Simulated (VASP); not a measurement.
# Sm2SO2: results and run times by method

The system is a crystal of composition Sm2SO2. A run at the r²SCAN level (5 atoms, 6×6×3 k mesh) took 48 min in VASP, with 1 MPI rank on an AMD EPYC (Zen 5).

Cell: 5 atoms, space group P-3m1, edges of 3.904, 3.904 and 6.650 Å, angles of 90°, 90° and 120°, 17.56 Å³ per atom. Single points with forces and stress, run with VASP 6.6.1. Settings: a 6×6×3 k mesh.

| Method | Basis | Gap (eV) | Pressure (GPa) | Largest force (eV/Å) | Wall time | Hardware | Notes |
| --- | --- | --- | --- | --- | --- | --- | --- |
| LDA+U | PAW (O, S, Sm), 600 eV | none | −5.5 | 0.279 | 7.2 min | 1 MPI rank, Intel Xeon Platinum 8375C (Ice Lake) | U = 4 eV on Sm; no spin polarisation |
| PBEsol+U | PAW (O, S, Sm), 600 eV | none | −0.9 | 0.038 | 15 min | 1 MPI rank, AMD EPYC (Zen 5) | U = 3 eV on Sm; spin-polarised; also populations |
| r²SCAN | PAW (O, S, Sm), 800 eV | 0.37 | 0.8 | 0.204 | 48 min | 1 MPI rank, AMD EPYC (Zen 5) | spin-polarised; also populations |

No ratio to LDA+U is drawn for r²SCAN, since the runs differ in hardware and settings. The time of r²SCAN includes a first step with PBE, which took 10 min.

Each step of the r²SCAN run was launched with `mpirun -np 1 vasp_std > vasp.out`.

Each time is the wall time of a single run on a host shared with other jobs, which makes it rough. Gaps are read on the k mesh, which can miss the band edges. Some runs may not have reached the lowest state. Results belong to these settings; their convergence is not shown here.
